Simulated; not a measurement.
# What r²SCAN and PBE0 cost for N2H2S

N2H2S (SMILES N=NS) has 5 atoms, and is taken here as neutral and with spin multiplicity 3, which need not be its ground state. A run at the PBE0/def2-TZVPD level (138 basis functions) needed 3.6 s, on 1 thread of an Intel Xeon 6975P-C (Granite Rapids).

Neighbour distances: N–S 1.71 Å, N–N 1.23 Å, S–H 1.36 Å, N–H 1.03 Å. Single point, run with an electronic-structure code. Settings: def2-TZVPD (138 functions); unrestricted. PBE0 took 3.6 s on 1 thread of an Intel Xeon 6975P-C (Granite Rapids). Result: energy −508.53229 hartree.

Another geometry was used too. Neighbour distances: N–S 1.63 Å, N–N 1.25 Å, S–H 1.36 Å, N–H 1.03 Å. Single point, computed with an electronic-structure code. Settings: def2-SVP (56 functions); unrestricted; no search from other starts. r²SCAN-D4 took 1.0 s on 1 thread of an Intel Xeon 6975P-C (Granite Rapids). Result: energy −508.43893 hartree.

The PBE0/def2-TZVPD run was launched with `dft run input.yaml --threads 1 --pin off --max-ram 2610MiB --events-out events.jsonl --progress --plain --runs-dir runs`.

Each time is the wall time of a single run on a host shared with other jobs, which makes it rough. The times of the program are those of a development build of December 2026. Unless noted, its times include a search for a lower state from other starts. Results belong to these settings; their convergence is not shown here.
